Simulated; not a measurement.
What wPBEh and CCSD(T) cost for AlSi2NH6

AlSi2NH6 (SMILES [SiH3][SiH]1[NH][AlH]1) has 10 atoms, and is taken here as neutral and with spin multiplicity 3, which need not be its ground state. A run at the CCSD(T)/6-31G level (60 basis functions) finished in 23 s, on 2 threads of an Arm Neoverse N1. Every run below took under five minutes.

Neighbour distances include: Si–Si 2.34 Å, Al–Si 2.31 Å, Si–N 1.77 Å, Al–N 1.77 Å. Single points, computed with an electronic-structure code. Settings: restricted open-shell. Each one ran with 2 threads of an Arm Neoverse N1.

Method   Basis                        Energy (hartree)  Correlation energy (hartree)  Dipole (D)  Wall time  Notes
wPBEh    aug-pcseg-2 (334 functions)  −879.34297        –                             0.89        3.4 min    density fitting; also forces
CCSD(T)  6-31G (60 functions)         −877.70995        −0.29609                      –           23 s       16 frozen orbitals

No cost ratio is given, since the runs differ in settings.

The CCSD(T)/6-31G run was launched with:
    dft run in.yaml --threads 2 --pin off --events-out ev --progress --plain --max-ram 4352MiB

Times are wall-clock times, each measured once on a host shared with other jobs, which makes it rough. The times of the program are those of a development build of December 2026. Unless noted, its times include a search for a lower state from other starts. The results hold for the settings shown, and need not be converged.
